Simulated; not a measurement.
# What r²SCAN and CCSD(T) cost for Si3H6F2

Si3H6F2 (SMILES F[SiH2][SiH2][SiH2]F) has 11 atoms, and is taken here as neutral and with spin multiplicity 1. A run at the CCSD(T)/def2-SVP level (112 basis functions) took 18 s, on 2 threads of an Intel Xeon at 2.5 GHz (Skylake/Cascade Lake). Every run below took under a minute.

Neighbour distances: Si–Si 2.36 Å, Si–F 1.64 Å, Si–H 1.49 Å. Single points, run with an electronic-structure code. Hardware for each run: 2 threads of an Intel Xeon at 2.5 GHz (Skylake/Cascade Lake).
- MP2 (def2-TZVPP, 272 functions; 17 frozen orbitals): 18 s; energy −1070.27844 hartree, correlation energy −0.86780 hartree
- CCSD(T) (def2-SVP, 112 functions; 17 frozen orbitals): 18 s; energy −1069.57077 hartree, correlation energy −0.73668 hartree

No cost ratio is given, since the runs differ in settings.

Another geometry was used too. Neighbour distances: Si–Si 2.31 Å, Si–F 1.62 Å, Si–H 1.46 to 1.48 Å. Single point, run with an electronic-structure code. Settings: def2-SVP (112 functions); no search from other starts. r²SCAN-D4 took 6.0 s on 2 threads of an Intel Xeon at 2.5 GHz (Skylake/Cascade Lake). Result: energy −1071.26093 hartree, HOMO–LUMO gap 5.82 eV.

The CCSD(T)/def2-SVP run was launched with `dft run input.yaml --threads 2 --pin off --max-ram 5220MiB --events-out events.jsonl --progress --plain --runs-dir runs`.

Each time is the wall time of a single run on a shared host, where other jobs can slow it. The program was a development build of December 2026, and later builds may differ in speed. Unless noted, its times include a search for a lower state from other starts. The results hold for the settings shown, and need not be converged.
